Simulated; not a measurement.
# How long does HSE06 take for MnCu2SnSe4?

The system is a crystal of composition MnCu2SnSe4. A run at the HSE06 level (8 atoms, 6×6×6 k mesh) needed 83 min, on 4 threads of an AMD EPYC (Zen 3).

Starting cell: 8 atoms, space group I-42m, edges of 7.037 Å, angles of 131.3°, 131.3° and 71.4°, 24.10 Å³ per atom. Relaxations of cell and atoms, computed with an electronic-structure code. Further output: populations and fields on a grid. Settings: a 10×10×10 k mesh; spin-polarised.
- LDA (plane waves to 420 eV with PAW): 5.9 min on 4 threads of an AMD EPYC 9R45 (Zen 5); relaxed volume 21.97 Å³/atom, no gap, net moment 4.35 μB
- PBEsol (plane waves to 420 eV with PAW): 9.1 min on 4 threads of an Intel Xeon 6975P-C (Granite Rapids); relaxed volume 22.85 Å³/atom, no gap, net moment 4.70 μB
- r²SCAN (plane waves to 500 eV with PAW): 17 min on 4 threads of an Intel Xeon 6975P-C (Granite Rapids); relaxed volume 23.69 Å³/atom, no gap, net moment 4.99 μB

No ratio to LDA is drawn for r²SCAN, since the runs differ in hardware and settings.

Another cell: 8 atoms, space group I-42m, edges of 6.927 Å, angles of 131.5°, 131.5° and 71.1°, 22.85 Å³ per atom. Single points with forces, stress, bands on a path and populations, computed with an electronic-structure code. Settings: plane waves to 420 eV with PAW; spin-polarised.
- PBEsol (10×10×10 mesh; also DOS and fields on a grid): 3.4 min on 4 threads of an Intel Xeon 6975P-C (Granite Rapids); no gap, pressure 0.0 GPa, largest force 0.000 eV/Å, net moment 4.70 μB
- HSE06 (6×6×6 mesh): 83 min on 4 threads of an AMD EPYC (Zen 3); gap 0.27 eV, pressure 3.0 GPa, largest force 0.842 eV/Å, net moment 5.00 μB

No ratio is drawn from the two times, since the runs differ in hardware and settings.

The HSE06 run was launched with `dft run input.yaml --threads 4 --pin off --max-ram 10240MiB --backend cpu --events-out ev --progress --plain --runs-dir out`.

Each time is the wall time of a single run on a host shared with other jobs, which makes it rough. The times of the program are those of a development build of December 2026. With spin, its times can include a search for a lower state. Gaps are read on the k mesh, which can miss the band edges. Some runs may not have reached the lowest state. Results belong to these settings; their convergence is not shown here.
